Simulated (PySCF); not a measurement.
# C5H3FN at 2 levels of theory: results, times and hardware

C5H3FN (SMILES C#CC(=C=[N-])CF) has 10 atoms, and is taken here with a charge of −1 and with spin multiplicity 1. An NMR calculation at the PBE0/pcSseg-1 level (134 basis functions) took 26 s in PySCF, on 1 thread of an Intel Xeon at 2.5 GHz. Every run below took under a minute.

Neighbour distances: C–F 1.42 Å, C–N 1.17 Å, C–C 1.23 to 1.47 Å, C–H 1.07 to 1.10 Å. NMR calculation, computed with PySCF 2.14.0 (with in-house routines). Settings: pcSseg-1 (134 functions); density fitting. PBE0 took 26 s on 1 thread of an Intel Xeon at 2.5 GHz. Result: mean C shielding 97.2 ppm, mean H shielding 27.01 ppm, HOMO–LUMO gap 5.67 eV.

The geometry is the same as above. Single point, computed with PySCF 2.14.0 (with in-house routines). Settings: ma-def2-SVP (141 functions); density fitting. M06-2X took 27 s on 1 thread of an Intel Xeon at 2.5 GHz. Result: energy −346.49977 hartree, HOMO–LUMO gap 5.20 eV.

Each time is the wall time of a single run on a host shared with other jobs, which makes it rough. The results hold for the settings shown, and need not be converged.
